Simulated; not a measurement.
What PBE and CCSDT(Q) cost for GeSiP

GeSiP has 3 atoms, and is taken here as neutral and with spin multiplicity 2. A run at the CCSDT(Q)/cc-pVTZ level (111 basis functions) finished in 75 s, on one NVIDIA H100 GPU and 2 threads of an AMD EPYC 7R13 (Zen 3).

Neighbour distances: Ge–P 2.45 Å, Ge–Si 2.25 Å, Si–P 2.25 Å. Single points, run with an electronic-structure code.

Method    Basis                    Energy (hartree)  Correlation energy (hartree)  Dipole (D)  Wall time  Hardware                                            Notes
PBE       cc-pVTZ (111 functions)  −2707.25920       –                             –           6.5 s      1 × NVIDIA H100 + 2 threads, AMD EPYC 7R13 (Zen 3)  unrestricted
r²SCAN    cc-pVTZ (111 functions)  −2707.80527       –                             0.91        7.0 s      1 × NVIDIA H100 + 2 threads, AMD EPYC 7R13 (Zen 3)  unrestricted; also forces
HF        cc-pVTZ (111 functions)  −2705.05229       –                             –           15 s       1 thread, AMD EPYC 7R13 (Zen 3)                     unrestricted
B3LYP     cc-pVTZ (111 functions)  −2707.94517       –                             –           6.0 s      1 × NVIDIA H100 + 2 threads, AMD EPYC 7R13 (Zen 3)  unrestricted
HSE06     cc-pVTZ (111 functions)  −2707.34370       –                             –           6.0 s      1 × NVIDIA H100 + 2 threads, AMD EPYC 7R13 (Zen 3)  unrestricted
PBE0      cc-pVTZ (111 functions)  −2707.35548       –                             0.99        9.5 s      1 × NVIDIA H100 + 2 threads, AMD EPYC 7R13 (Zen 3)  unrestricted; also forces
B2PLYP    cc-pVTZ (111 functions)  −2707.21477       –                             –           7.0 s      1 × NVIDIA H100 + 2 threads, AMD EPYC 7R13 (Zen 3)  24 frozen orbitals; unrestricted
MP2       cc-pVDZ (63 functions)   −2705.22588       −0.27697                      –           33 s       1 thread, AMD EPYC                                  24 frozen orbitals; restricted open-shell
RPA@PBE   cc-pVTZ (111 functions)  −2705.58034       −0.57462                      –           9.0 s      1 × NVIDIA H100 + 2 threads, AMD EPYC 7R13 (Zen 3)  24 frozen orbitals; unrestricted
CCSD(T)   cc-pVTZ (111 functions)  −2705.42733       −0.38620                      –           17 s       1 × NVIDIA H100 + 2 threads, AMD EPYC 7R13 (Zen 3)  24 frozen orbitals; restricted open-shell; also forces
CCSDT(Q)  cc-pVTZ (111 functions)  −2705.43140       −0.37910                      –           75 s       1 × NVIDIA H100 + 2 threads, AMD EPYC 7R13 (Zen 3)  24 frozen orbitals; unrestricted

No ratio to PBE/cc-pVTZ is drawn for the higher levels, because of different hardware or settings or searches for a lower state. ⟨S²⟩ of the unrestricted determinant reaches 1.13, against 0.75 for a pure spin state. The T1 diagnostic reaches 0.072, so coupled cluster is less dependable here than usual.

The CCSDT(Q)/cc-pVTZ run was launched with:
    dft run in.yaml --threads 2 --pin off --events-out ev --progress --plain --max-ram 24576MiB --backend cuda --devices 0, --max-vram 18GiB

Each time is the wall time of a single run on a host shared with other jobs, which makes it rough. Other jobs may have used the GPU too. The times of the program are those of a development build of December 2026. Unless noted, its times include a search for a lower state from other starts. Results belong to these settings; their convergence is not shown here.
